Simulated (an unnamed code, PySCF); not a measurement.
# PH at 15 levels of theory: results, times and hardware

PH has 2 atoms, and is taken here with a charge of +1 and with spin multiplicity 4, which need not be its ground state. A run at the full CI/cc-pVTZ level (48 basis functions) took 2.1 min in the unnamed code, on 1 thread of an AMD EPYC.

Neighbour distances: P–H 1.43 Å. Single points, run with the unnamed code.

| Method | Basis | Energy (hartree) | Correlation energy (hartree) | Wall time | Hardware | Notes |
| --- | --- | --- | --- | --- | --- | --- |
| PBE | cc-pVQZ (89 functions) | −341.29530 | – | 1.4 s | 1 × NVIDIA H100 + 2 threads, AMD EPYC 7R13 (Zen 3) | unrestricted |
| r²SCAN | cc-pVQZ (89 functions) | −341.43441 | – | 1.9 s | 1 × NVIDIA H100 + 2 threads, AMD EPYC 7R13 (Zen 3) | unrestricted |
| HF | cc-pVQZ (89 functions) | −340.90898 | – | 0.43 s | 1 thread, AMD EPYC 7R13 (Zen 3) | unrestricted |
| HSE06 | cc-pVQZ (89 functions) | −341.32088 | – | 1.6 s | 1 × NVIDIA H100 + 2 threads, AMD EPYC 7R13 (Zen 3) | unrestricted |
| PBE0 | cc-pVQZ (89 functions) | −341.32783 | – | 1.6 s | 1 × NVIDIA H100 + 2 threads, AMD EPYC 7R13 (Zen 3) | unrestricted |
| ωB97M-V | cc-pVQZ (89 functions) | −341.42854 | – | 2.3 s | 1 × NVIDIA H100 + 2 threads, AMD EPYC 7R13 (Zen 3) | unrestricted |
| B2PLYP | cc-pVQZ (89 functions) | −341.33611 | – | 2.3 s | 1 × NVIDIA H100 + 2 threads, AMD EPYC 7R13 (Zen 3) | 5 frozen orbitals; unrestricted |
| MP2 | x2c-TZVPPall (56 functions) | −341.78844 | −0.07471 | 1.6 s | 1 thread, AMD EPYC | 5 frozen orbitals; restricted open-shell |
| RPA@PBE | cc-pVQZ (89 functions) | −341.09096 | −0.19287 | 1.5 s | 1 × NVIDIA H100 + 2 threads, AMD EPYC 7R13 (Zen 3) | 5 frozen orbitals; unrestricted |
| CCSD(T) | cc-pVQZ (89 functions) | −341.00910 | −0.10011 | 2.6 s | 1 thread, AMD EPYC 7R13 (Zen 3) | 5 frozen orbitals; unrestricted |
| CCSDT(Q) | cc-pVQZ (89 functions) | −341.00999 | −0.10100 | 3.0 s | 1 × NVIDIA H100 + 2 threads, AMD EPYC 7R13 (Zen 3) | 5 frozen orbitals; unrestricted |
| CCSDTQ | 6-31G* (21 functions) | −340.94269 | −0.06930 | 1.9 min | 1 thread, AMD EPYC | 5 frozen orbitals; unrestricted; also forces |
| full CI | cc-pVTZ (48 functions) | −341.00242 | – | 2.1 min | 1 thread, AMD EPYC | 5 frozen orbitals; restricted open-shell |

No ratio to PBE/cc-pVQZ is drawn for the higher levels, because of different hardware or settings or searches for a lower state. CCSDT(Q)/cc-pVQZ lies 0.89 millihartree below CCSD(T)/cc-pVQZ.

Neighbour distances: P–H 1.43 Å. Single points, computed with the unnamed code. Each one ran with 1 thread of an Arm Neoverse V2.

| Method | Basis | Energy (hartree) | Wall time | Notes |
| --- | --- | --- | --- | --- |
| PBE | cc-pVTZ (48 functions) | −341.29148 | 0.45 s | unrestricted |
| FIC-NEVPT4(SD)(3,9) | 6-31G (15 functions) | −340.88627 | 0.78 s | frozen core; restricted open-shell; no search from other starts |

No ratio is drawn from the two times, since the runs differ in settings.

Another geometry was used too. Neighbour distances: P–H 1.44 Å. Single points, run with PySCF 2.14.0 (with in-house routines). Settings: unrestricted. Each run used 1 thread of an Arm Neoverse V1.

| Method | Basis | Energy (hartree) | Correlation energy (hartree) | Notes |
| --- | --- | --- | --- | --- |
| HF | aug-cc-pVTZ (73 functions) | −340.90587 | – | density fitting |
| PBE0-D3(BJ) | ma-def2-TZVP (47 functions) | −341.31984 | – | density fitting |
| MP2 | aug-cc-pVTZ (73 functions) | −340.97962 | −0.07374 | 5 frozen orbitals |
| CCSD(T) | aug-cc-pVTZ (73 functions) | −341.00273 | −0.09684 | 5 frozen orbitals |

No ratio to HF/aug-cc-pVTZ is drawn for PBE0-D3(BJ)/ma-def2-TZVP, MP2/aug-cc-pVTZ or CCSD(T)/aug-cc-pVTZ, since the runs differ in settings. MP2/aug-cc-pVTZ gives 76 % of the correlation energy of CCSD(T)/aug-cc-pVTZ.

The full CI/cc-pVTZ run was launched with `dft run in.yaml --threads 1 --pin off --events-out ev --progress --plain --max-ram 2393MiB`.

Each time is the wall time of a single run on a host shared with other jobs, which makes it rough. Other jobs may have used the GPU too. The unnamed code was a development build of December 2026, and later builds may differ in speed. Unless noted, its times include a search for a lower state from other starts. Results belong to these settings; their convergence is not shown here.
